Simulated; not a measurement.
How long does CCSD(T) take for CH2ClSi?

CH2ClSi (SMILES [SiH-]=CCl) has 5 atoms, and is taken here with a charge of −1 and with spin multiplicity 1. A run at the CCSD(T)/def2-TZVPPD level (170 basis functions) needed 7.0 s, on 2 threads of an Intel Xeon 6975P-C (Granite Rapids).

Neighbour distances: C–Cl 1.79 Å, Si–C 1.76 Å, Si–H 1.55 Å, C–H 1.09 Å. Single points, computed with an electronic-structure code. Settings: def2-TZVPPD (170 functions). Hardware for each run: 2 threads of an Intel Xeon 6975P-C (Granite Rapids).

Method     Energy (hartree)  Correlation energy (hartree)  HOMO–LUMO gap (eV)  Wall time  Notes
PBE-D4     −788.63436        –                             –                   0.90 s
r²SCAN-D4  −788.93247        –                             –                   1.5 s
B3LYP-D4   −789.06197        –                             –                   1.2 s
PBE0-D4    −788.69485        –                             4.56                1.1 s
ωB97M-V    −788.95213        –                             –                   3.0 s
CCSD(T)    −787.99304        −0.55021                      –                   7.0 s      11 frozen orbitals

On like hardware and at like settings, ωB97M-V took about 2.0 times as long as r²SCAN-D4, and CCSD(T) about 4.7 times.

The CCSD(T) run was launched with:
    dft run in.yaml --threads 2 --pin off --events-out ev --progress --plain --max-ram 4352MiB

Times are wall-clock times, each measured once on a host shared with other jobs, which makes it rough. The program was a development build of December 2026, and later builds may differ in speed. Unless noted, its times include a search for a lower state from other starts. Results belong to these settings; their convergence is not shown here.
